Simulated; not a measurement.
# How long does HSE06 take for CdSi23O48?

The system is a supercell of composition CdSi23O48 with a charge of −1 per cell. A run at the HSE06 level (72 atoms, 1×1×1 shifted k mesh) needed 18 s, on one NVIDIA GB200 GPU and 8 threads of an Arm Neoverse V2. Every run below took under a minute.

Cell: 72 atoms, edges of 8.389, 8.389 and 8.036 Å, angles of 90°, 7.85 Å³ per atom. Single points with forces, populations and analysis of states, computed with an electronic-structure code. Settings: a 1×1×1 shifted k mesh; spin-polarised; symmetry off.

| Method | Basis | Gap (eV) | Largest force (eV/Å) | Net moment (μB) | Wall time | Hardware |
| --- | --- | --- | --- | --- | --- | --- |
| LDA | PAW, 420 eV | 0.32 | 0.182 | 1.00 | 5.8 s | 1 × NVIDIA H100 + 4 threads, AMD EPYC 7R13 (Zen 3) |
| PBE | PAW, 420 eV | 0.39 | 0.087 | 1.00 | 5.3 s | 1 × NVIDIA H100 + 4 threads, AMD EPYC 7R13 (Zen 3) |
| r²SCAN | PAW, 500 eV | 0.50 | 0.275 | 1.00 | 10 s | 1 × NVIDIA H100 + 4 threads, AMD EPYC 7R13 (Zen 3) |
| HSE06 | PAW, 420 eV | 1.42 | 0.331 | 1.00 | 18 s | 1 × NVIDIA GB200 + 8 threads, Arm Neoverse V2 |
| PBE0 | PAW, 420 eV | 2.18 | 0.333 | 1.00 | 33 s | 1 × NVIDIA H100 + 4 threads, AMD EPYC 7R13 (Zen 3) |

No ratio to PBE is drawn for r²SCAN, HSE06 or PBE0, because of different hardware or settings or searches for a lower state. The gap is 1.03 eV wider with HSE06 than with PBE.

Another structure of this composition, at the start: 72 atoms, edges of 9.902, 9.902 and 10.886 Å, angles of 90°, 90° and 120°, 12.84 Å³ per atom. Relaxation of the atoms, computed with an electronic-structure code. Further output: populations and analysis of states. Settings: plane waves to 420 eV with PAW; a 1×1×1 shifted k mesh; spin-polarised; symmetry off. HSE06 took 56 s on one NVIDIA GB200 GPU and 8 threads of an Arm Neoverse V2. Result: gap 1.20 eV, net moment 1.00 μB.

The HSE06 (single point) run was launched with `dft run in.yaml --threads 8 --pin off --max-ram 118750MiB --runs-dir r --events-out ev --progress --plain --backend cuda --devices 0, --max-vram 170GiB`.

Times are wall-clock times, each measured once on a host shared with other jobs, which makes it rough. Other jobs may have used the GPU too. The program was a development build of December 2026, and later builds may differ in speed. With spin, its times can include a search for a lower state. Gaps lie between the cell's highest filled and lowest empty level on the k mesh. The 1×1×1 mesh is coarse, and a denser one would cost more. Results belong to these settings; their convergence is not shown here.
